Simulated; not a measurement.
# Timings for SiO2F: PBE, CCSD(T) and more

SiO2F has 4 atoms, and is taken here with a charge of −1 and with spin multiplicity 1. A run at the CCSD(T)/def2-TZVPPD level (168 basis functions) took 39 s, on 2 threads of an Arm Neoverse V1. Every run below took under a minute.

Neighbour distances: Si–F 1.64 Å, Si–O 1.60 Å, O–O 1.42 Å. Single points, computed with an electronic-structure code. Settings: def2-TZVPPD (168 functions). Each one ran with 2 threads of an Arm Neoverse V1.

| Method | Energy (hartree) | Correlation energy (hartree) | HOMO–LUMO gap (eV) | Wall time | Notes |
| --- | --- | --- | --- | --- | --- |
| PBE-D4 | −539.53451 | – | – | 1.6 s |  |
| r²SCAN-D4 | −539.77209 | – | – | 3.3 s |  |
| B3LYP-D4 | −539.93848 | – | – | 2.3 s |  |
| PBE0-D4 | −539.53217 | – | 3.75 | 2.0 s |  |
| ωB97M-V | −539.83668 | – | – | 6.5 s |  |
| CCSD(T) | −539.06402 | −0.88436 | – | 39 s | 8 frozen orbitals |

At the same numerical settings on the same kind of machine, r²SCAN-D4 took about 2.1 times as long as PBE-D4, ωB97M-V about 4.2 times and CCSD(T) about 25 times.

The CCSD(T) run was launched with `dft run in.yaml --threads 2 --pin off --events-out ev --progress --plain --max-ram 4352MiB`.

Each time is the wall time of a single run on a shared host, where other jobs can slow it. The program was a development build of December 2026, and later builds may differ in speed. Unless noted, its times include a search for a lower state from other starts. Results belong to these settings; their convergence is not shown here.
